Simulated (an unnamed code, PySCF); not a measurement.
# C4H4N2O at 3 levels of theory: results, times and hardware

C4H4N2O (SMILES C=Cc1nnco1) has 11 atoms, and is taken here as neutral and with spin multiplicity 1. An NMR calculation at the PBE0/pcSseg-1 level (139 basis functions) finished in PySCF.

Neighbour distances include: C–O 1.34 to 1.36 Å, N–N 1.34 Å, C–N 1.29 to 1.30 Å, C–C 1.33 to 1.44 Å. Single points, computed with the unnamed code. Each one ran with 2 threads of an AMD EPYC 9R45 (Zen 5).
- r²SCAN-D4 (def2-SVP, 118 functions; no search from other starts): 0.98 s; energy −339.06114 hartree
- HF (STO-3G, 39 functions): 0.14 s; energy −333.19881 hartree

No cost ratio is given, since the runs differ in settings.

Neighbour distances include: C–O 1.34 to 1.36 Å, N–N 1.34 Å, C–N 1.29 to 1.30 Å, C–C 1.33 to 1.44 Å. NMR calculation with field gradients, run with PySCF 2.14.0 (with in-house routines). Settings: pcSseg-1 (139 functions); density fitting. Result: mean C shielding 39.5 ppm, mean H shielding 24.68 ppm, HOMO–LUMO gap 5.85 eV.

The r²SCAN-D4/def2-SVP run was launched with `dft run input.yaml --threads 2 --pin off --max-ram 4350MiB --events-out events.jsonl --progress --plain --runs-dir runs`.

Each time is the wall time of a single run on a shared host, where other jobs can slow it. The times of the unnamed code are those of a development build of December 2026. Unless noted, its times include a search for a lower state from other starts. The results hold for the settings shown, and need not be converged.
